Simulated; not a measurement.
# GaH3O3 at 3 levels of theory: results, times and hardware

GaH3O3 has 7 atoms, and is taken here with a charge of −1 and with spin multiplicity 2. A run at the PBE0-D4/def2-TZVPD level (201 basis functions) took 5.5 s, on 4 threads of an Arm Neoverse V1, building on an earlier run. Every run below took under ten seconds.

Neighbour distances: Ga–O 1.80 Å, O–H 0.98 Å. Single points, run with an electronic-structure code. Settings: def2-TZVPD (201 functions); unrestricted; no search from other starts; started from an earlier run. Each one ran with 4 threads of an Arm Neoverse V1.

| Method | Energy (hartree) | Wall time |
| --- | --- | --- |
| PBE-D4 | −2152.01774 | 3.6 s |
| r²SCAN-D4 | −2152.41589 | 8.0 s |
| PBE0-D4 | −2152.04140 | 5.5 s |

No ratio to PBE-D4 is drawn for r²SCAN-D4 or PBE0-D4, because of a start from an earlier run. The highest filled level lies above zero in at least one run, where the extra charge is then held only by the finite basis.

The PBE0-D4 run was launched with `dft run in.yaml --threads 4 --pin off --events-out ev --progress --plain --max-ram 3916MiB`.

Each time is the wall time of a single run on a host shared with other jobs, which makes it rough. The program was a development build of December 2026, and later builds may differ in speed. The results hold for the settings shown, and need not be converged.
